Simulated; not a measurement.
The cost of calculations on BSiNH3Cl

BSiNH3Cl (SMILES ClB1N[SiH2]1) has 7 atoms, and is taken here as neutral and with spin multiplicity 1. A run at the CCSD(T)/def2-TZVPP level (188 basis functions) needed 32 s, on 2 threads of an AMD EPYC 7B13 (Zen 3). Every run below took under a minute.

Neighbour distances include: B–Cl 1.73 Å, Si–N 1.76 Å, B–Si 1.92 Å, B–N 1.38 Å. Single points, run with an electronic-structure code. Each one ran with 2 threads of an AMD EPYC 7B13 (Zen 3).

Method     Basis                       Energy (hartree)  Correlation energy (hartree)  HOMO–LUMO gap (eV)  Dipole (D)  Wall time  Notes
LDA        def2-TZVPP (188 functions)  −827.81961        –                             4.73                –           1.2 s
BLYP-D4    def2-TZVPP (188 functions)  −831.17605        –                             4.78                –           1.7 s
B97M-V     def2-TZVPP (188 functions)  −831.01066        –                             5.27                –           6.5 s
r²SCAN-D4  def2-TZVPP (188 functions)  −831.09699        –                             5.34                1.75        4.0 s      also forces
BHLYP-D4   def2-TZVPP (188 functions)  −831.16086        –                             8.63                –           2.5 s
HSE06-D4   def2-TZVPP (188 functions)  −830.81291        –                             5.99                –           3.0 s
PBE0-D4    def2-TZVPP (188 functions)  −830.83200        –                             6.76                –           2.3 s
B2PLYP     def2-TZVPP (188 functions)  −830.88019        –                             –                   –           4.3 s      12 frozen orbitals
MP2        def2-QZVPP (344 functions)  −830.09327        −0.65756                      –                   –           13 s       12 frozen orbitals
RPA@PBE    def2-TZVPP (188 functions)  −830.38284        −1.01998                      –                   –           3.5 s      12 frozen orbitals
CCSD(T)    def2-TZVPP (188 functions)  −830.08664        −0.67628                      –                   –           32 s       12 frozen orbitals

At the same numerical settings on the same kind of machine, B2PLYP/def2-TZVPP took about 3.7 times as long as LDA/def2-TZVPP, RPA@PBE/def2-TZVPP about 3.0 times and CCSD(T)/def2-TZVPP about 28 times. No ratio to LDA/def2-TZVPP is drawn for r²SCAN-D4/def2-TZVPP or MP2/def2-QZVPP, since the runs differ in settings.

The CCSD(T)/def2-TZVPP run was launched with:
    dft run in.yaml --threads 2 --pin off --events-out ev --progress --plain --max-ram 4352MiB

Each time is the wall time of a single run on a host shared with other jobs, which makes it rough. The times of the program are those of a development build of December 2026. Unless noted, its times include a search for a lower state from other starts. The results hold for the settings shown, and need not be converged.
